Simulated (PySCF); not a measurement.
# What ωB97X-D and PBE0 cost for C5H14BN

C5H14BN (SMILES [BH3-][NH2+]CC1CCC1) has 21 atoms, and is taken here as neutral and with spin multiplicity 1. An NMR calculation at the PBE0/pcSseg-1 level (189 basis functions) took 28 s in PySCF, on 1 thread of an AMD EPYC 7B13 (Zen 3). Every run below took under a minute.

Neighbour distances include: C–N 1.46 Å, B–N 1.64 Å, C–C 1.52 to 1.54 Å, N–H 1.02 Å. NMR calculations, run with PySCF 2.14.0 (with in-house routines). Settings: pcSseg-1 (189 functions); density fitting. Hardware for each run: 1 thread of an AMD EPYC 7B13 (Zen 3).

| Method | Mean C shielding (ppm) | Mean H shielding (ppm) | HOMO–LUMO gap (eV) | Wall time | Notes |
| --- | --- | --- | --- | --- | --- |
| PBE0 | 155.5 | 29.53 | 8.19 | 28 s | also field gradients |
| ωB97X-D | 156.3 | 29.70 | 11.97 | 32 s |  |

No cost ratio is given, since the runs differ in settings.

Times are wall-clock times, each measured once on a host shared with other jobs, which makes it rough. Results belong to these settings; their convergence is not shown here.
